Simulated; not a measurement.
# MgPNHF at 2 levels of theory: results, times and hardware

MgPNHF has 5 atoms, and is taken here as neutral and with spin multiplicity 1. A run at the r²SCAN-D4/def2-SVP level (69 basis functions) needed 3.3 s, on 1 thread of an Intel Xeon at 2.5 GHz (Skylake/Cascade Lake). Every run below took under ten seconds.

Neighbour distances include: Mg–P 2.97 Å, P–N 1.54 Å, Mg–F 1.73 Å, Mg–N 1.92 Å. Single points, run with an electronic-structure code. Each run used 1 thread of an Intel Xeon at 2.5 GHz (Skylake/Cascade Lake).

| Method | Basis | Energy (hartree) | Wall time | Notes |
| --- | --- | --- | --- | --- |
| r²SCAN-D4 | def2-SVP (69 functions) | −696.21903 | 3.3 s | no search from other starts |
| HF | STO-3G (29 functions) | −686.34407 | 0.54 s |  |

No cost ratio is given, since the runs differ in settings.

The r²SCAN-D4/def2-SVP run was launched with `dft run input.yaml --threads 1 --pin off --max-ram 2610MiB --events-out events.jsonl --progress --plain --runs-dir runs`.

Each time is the wall time of a single run on a host shared with other jobs, which makes it rough. The program was a development build of December 2026, and later builds may differ in speed. Unless noted, its times include a search for a lower state from other starts. Results belong to these settings; their convergence is not shown here.
